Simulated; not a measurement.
# Ca5Hg3 at 2 levels of theory: results, times and hardware

The system is a crystal of composition Ca5Hg3. A relaxation of cell and atoms at the r²SCAN level (16 atoms, 5×5×5 k mesh) needed 63 s, on 6 threads of an Intel Xeon 6975P-C (Granite Rapids).

Starting cell: 16 atoms, space group I4/mcm, edges of 9.357 Å, angles of 128.1°, 128.1° and 76.5°, 30.81 Å³ per atom. Relaxations of cell and atoms, computed with an electronic-structure code. Settings: no spin polarisation.

| Method | Basis | k mesh | Relaxed volume (Å³/atom) | Gap (eV) | Wall time | Hardware | Notes |
| --- | --- | --- | --- | --- | --- | --- | --- |
| PBE | PAW, 420 eV | 8×8×8 | 31.41 | none | 5.6 min | 4 threads, Arm Neoverse V2 | also fields on a grid |
| r²SCAN | PAW (an earlier set), 500 eV | 5×5×5 | 30.72 | none | 63 s | 6 threads, Intel Xeon 6975P-C (Granite Rapids) |  |

No cost ratio is given, since the runs differ in hardware and settings.

The r²SCAN run was launched with `dft run input.yaml --threads 6 --pin off --max-ram 14336MiB --backend cpu --events-out ev --progress --plain --runs-dir out`.

Times are wall-clock times, each measured once on a host shared with other jobs, which makes it rough. The times of the program are those of a development build of December 2026. The results hold for the settings shown, and need not be converged.
